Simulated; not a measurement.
# MoBr6: results and run times by method

The system is a crystal of composition MoBr6. A run at the r²SCAN level (7 atoms, 6×6×6 k mesh) took 17 s, on 1 thread of an Intel Xeon 6975P-C (Granite Rapids).

Cell: 7 atoms, space group P-31m, edges of 6.873, 6.873 and 5.943 Å, angles of 90°, 90° and 120°, 34.73 Å³ per atom. Single points, computed with an electronic-structure code. Settings: a 6×6×6 k mesh; no spin polarisation. Each run used 1 thread of an Intel Xeon 6975P-C (Granite Rapids).

| Method | Basis | Gap (eV) | Pressure (GPa) | Largest force (eV/Å) | Wall time | Notes |
| --- | --- | --- | --- | --- | --- | --- |
| PBE | PAW, 420 eV | 0.44 | – | – | 11 s | started from an earlier run; also analysis of states |
| r²SCAN | PAW, 500 eV | 0.57 | −1.0 | 0.132 | 17 s | also forces and stress |

No ratio is drawn from the two times, since the runs differ in settings.

The r²SCAN run was launched with `dft run input.yaml --threads 1 --pin off --max-ram 2560MiB --backend cpu --events-out ev --progress --plain --runs-dir out`.

Times are wall-clock times, each measured once on a shared host, where other jobs can slow it. The times of the program are those of a development build of December 2026. Gaps are read on the k mesh, which can miss the band edges. Results belong to these settings; their convergence is not shown here.
